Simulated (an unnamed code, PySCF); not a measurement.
# How long does CCSD(T) take for CClCuO?

CClCuO has 4 atoms, and is taken here as neutral and with spin multiplicity 1. A run at the CCSD(T)/def2-TZVPP level (168 basis functions) took 24 s in the unnamed code, on 4 threads of an Arm Neoverse V2, building on an earlier run.

Neighbour distances: Cu–Cl 2.06 Å, Cu–C 1.77 Å, C–O 1.13 Å. Single points, run with the unnamed code. Settings: no search from other starts; started from an earlier run. Each one ran with 4 threads of an Arm Neoverse V2.

| Method | Basis | Energy (hartree) | Correlation energy (hartree) | HOMO–LUMO gap (eV) | Wall time | Notes |
| --- | --- | --- | --- | --- | --- | --- |
| LDA | def2-TZVP (144 functions) | −2209.08052 | – | 3.20 | 0.60 s |  |
| PBE-D4 | def2-TZVP (144 functions) | −2213.65251 | – | 3.27 | 0.90 s |  |
| B97M-V | def2-TZVP (144 functions) | −2213.71749 | – | 3.71 | 3.4 s |  |
| r²SCAN-D4 | def2-TZVP (144 functions) | −2214.10197 | – | 3.65 | 2.5 s |  |
| B3LYP-D4 | def2-TZVP (144 functions) | −2214.26069 | – | 4.81 | 1.4 s |  |
| BHLYP-D4 | def2-TZVP (144 functions) | −2214.06346 | – | 7.35 | 1.4 s |  |
| ωB97X-V | def2-TZVP (144 functions) | −2213.92259 | – | 9.89 | 3.4 s |  |
| PBE-QIDH | def2-TZVP (144 functions) | −2213.28459 | – | – | 2.2 s | 16 frozen orbitals |
| MP2 | def2-TZVP (144 functions) | −2212.30739 | −1.02212 | – | 1.1 s | 16 frozen orbitals |
| RPA@PBE | def2-TZVP (144 functions) | −2212.61600 | −1.42149 | – | 1.9 s | 16 frozen orbitals |
| CCSD(T) | def2-TZVPP (168 functions) | −2212.37217 | −1.08519 | – | 24 s | 16 frozen orbitals |

No ratio to PBE-D4/def2-TZVP is drawn for the higher levels, because of different settings or a start from an earlier run.

Neighbour distances at the start: Cu–Cl 2.05 Å, Cu–C 1.78 Å, C–O 1.13 Å. Geometry optimisations, computed with the unnamed code. Settings: def2-TZVPP (168 functions).

| Method | Energy (hartree) | Correlation energy (hartree) | Dipole (D) | Wall time | Hardware | Notes |
| --- | --- | --- | --- | --- | --- | --- |
| PBE | −2213.65270 | – | 3.68 | 9.8 s | 2 threads, Intel Xeon at 2.3 GHz |  |
| r²SCAN | −2214.10388 | – | 3.89 | 19 s | 2 threads, Intel Xeon at 2.3 GHz |  |
| HF | −2211.30359 | – | 7.45 | 35 s | 2 threads, Intel Xeon at 2.3 GHz |  |
| PBE0 | −2213.66945 | – | 4.76 | 17 s | 2 threads, Intel Xeon at 2.3 GHz |  |
| MP2 | −2212.74504 | −1.46487 | – | 67 s | 2 threads, Intel Xeon at 2.3 GHz | 12 frozen orbitals |
| CCSD(T) | −2212.67988 | −1.38823 | – | 13 min | 16 threads, Arm Neoverse N1 | 12 frozen orbitals; no search from other starts |

No ratio to PBE is drawn for the higher levels, because of different hardware or settings or possibly different numbers of steps.

Another geometry was used too. Neighbour distances: Cu–Cl 2.08 Å, Cu–C 1.81 Å, C–O 1.12 Å. Single points, computed with PySCF 2.14.0. Settings: density fitting. Each run used 2 threads of an Intel Xeon at 2.5 GHz (Skylake/Cascade Lake).

| Method | Basis | Energy (hartree) | Correlation energy (hartree) | HOMO–LUMO gap (eV) | Dipole (D) | Notes |
| --- | --- | --- | --- | --- | --- | --- |
| PBE-D4 | def2-TZVPP (168 functions) | −2213.65498 | – | 3.25 | 3.93 |  |
| r²SCAN-D4 | def2-TZVPP (168 functions) | −2214.10394 | – | 3.62 | 4.16 |  |
| B3LYP-D4 | def2-TZVPP (168 functions) | −2214.26419 | – | 4.80 | 4.58 |  |
| B2PLYP | def2-TZVPP (168 functions) | −2213.82627 | – | – | – | 12 frozen orbitals |
| CCSD(T) | def2-TZVP (144 functions) | −2212.50864 | −1.21836 | – | – | 12 frozen orbitals |

The CCSD(T)/def2-TZVPP (single point) run was launched with `dft run in.yaml --threads 4 --pin off --events-out ev --progress --plain --max-ram 3916MiB`.

Times are wall-clock times, each measured once on a host shared with other jobs, which makes it rough. The times of the unnamed code are those of a development build of December 2026. Unless noted, its times include a search for a lower state from other starts. Results belong to these settings; their convergence is not shown here.
